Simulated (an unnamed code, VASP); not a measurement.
# How long does r²SCAN take for TaCo2Al?

The system is a crystal of composition TaCo2Al. A relaxation of cell and atoms at the r²SCAN level (4 atoms, 14×14×14 k mesh) needed 2.9 min in the unnamed code, on 1 thread of an Intel Xeon Platinum 8488C (Sapphire Rapids).

Starting cell: 4 atoms, space group Fm-3m, edges of 4.212 Å, angles of 60°, 13.21 Å³ per atom. Relaxation of cell and atoms, run with the unnamed code. Further output: populations. Settings: plane waves to 500 eV with PAW; a 14×14×14 k mesh; spin-polarised. r²SCAN took 2.9 min on 1 thread of an Intel Xeon Platinum 8488C (Sapphire Rapids). Result: relaxed volume 12.98 Å³/atom, no gap, net moment 2.00 μB.

The cell is the same as at the start above. Single point with populations, run with VASP 6.6.1. Settings: plane waves to 600 eV with PAW (Al, Co, Ta_pv); a 6×6×6 k mesh; spin-polarised; PBE. Result: no gap, pressure −0.2 GPa, net moment 2.00 μB.

The r²SCAN run was launched with `dft run input.yaml --threads 1 --pin off --max-ram 2560MiB --backend cpu --events-out ev --progress --plain --runs-dir out`.

Times are wall-clock times, each measured once on a shared host, where other jobs can slow it. The unnamed code was a development build of December 2026, and later builds may differ in speed. With spin, its times can include a search for a lower state. Some runs may not have reached the lowest state. The results hold for the settings shown, and need not be converged.
